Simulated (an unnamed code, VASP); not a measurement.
# CaMoTe4: PBEsol and r²SCAN

The system is a crystal of composition CaMoTe4. A relaxation of cell and atoms at the r²SCAN+rVV10 level (6 atoms, 6×6×6 k mesh) finished in 2.0 min in the unnamed code, on 2 threads of an Arm Neoverse V1.

Starting cell: 6 atoms, space group F-43m, edges of 6.135 Å, angles of 60°, 27.22 Å³ per atom. Relaxation of cell and atoms, computed with the unnamed code. Settings: plane waves to 500 eV with PAW; a 6×6×6 k mesh; no spin polarisation. r²SCAN+rVV10 took 2.0 min on 2 threads of an Arm Neoverse V1. Result: relaxed volume 28.22 Å³/atom, no gap.

The cell is the same as at the start above. Single point with forces, stress and fields on a grid, computed with VASP 6.6.1. Settings: plane waves to 500 eV with PAW (Ca_sv, Mo_sv, Te); a 4×4×4 k mesh; no spin polarisation; PBEsol. Result: no gap, pressure 0.1 GPa, largest force 0.013 eV/Å.

The r²SCAN+rVV10 run was launched with `dft run input.yaml --threads 2 --pin off --max-ram 2211MiB --backend cpu --events-out ev --progress --plain --runs-dir out`.

Times are wall-clock times, each measured once on a shared host, where other jobs can slow it. The times of the unnamed code are those of a development build of December 2026. Results belong to these settings; their convergence is not shown here.
